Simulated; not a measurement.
# ZnP2 at 2 levels of theory: results, times and hardware

The system is a crystal of composition ZnP2. A relaxation of cell and atoms at the r²SCAN level (6 atoms, 5×5×3 k mesh) finished in 53 s, on 1 thread of an Intel Xeon 6975P-C (Granite Rapids). Every run below took under a minute.

Starting cell: 6 atoms, space group P4/nmm, edges of 3.550, 3.550 and 7.253 Å, angles of 90°, 15.23 Å³ per atom. Relaxation of cell and atoms, run with an electronic-structure code. Settings: plane waves to 500 eV with PAW; a 5×5×3 k mesh; no spin polarisation. r²SCAN took 53 s on 1 thread of an Intel Xeon 6975P-C (Granite Rapids). Result: relaxed volume 18.15 Å³/atom, no gap.

Starting cell: 6 atoms, space group P4/nmm, edges of 3.437, 3.437 and 8.075 Å, angles of 90°, 15.90 Å³ per atom. Relaxation of cell and atoms, computed with an electronic-structure code. Settings: plane waves to 420 eV with PAW; a 6×6×2 k mesh; no spin polarisation. PBE took 49 s on 1 thread of an AMD EPYC 7R43 (Zen 3). Result: relaxed volume 15.91 Å³/atom, no gap.

The r²SCAN run was launched with `dft run input.yaml --threads 1 --pin off --max-ram 2560MiB --backend cpu --events-out ev --progress --plain --runs-dir out`.

Times are wall-clock times, each measured once on a shared host, where other jobs can slow it. The times of the program are those of a development build of December 2026. Results belong to these settings; their convergence is not shown here.
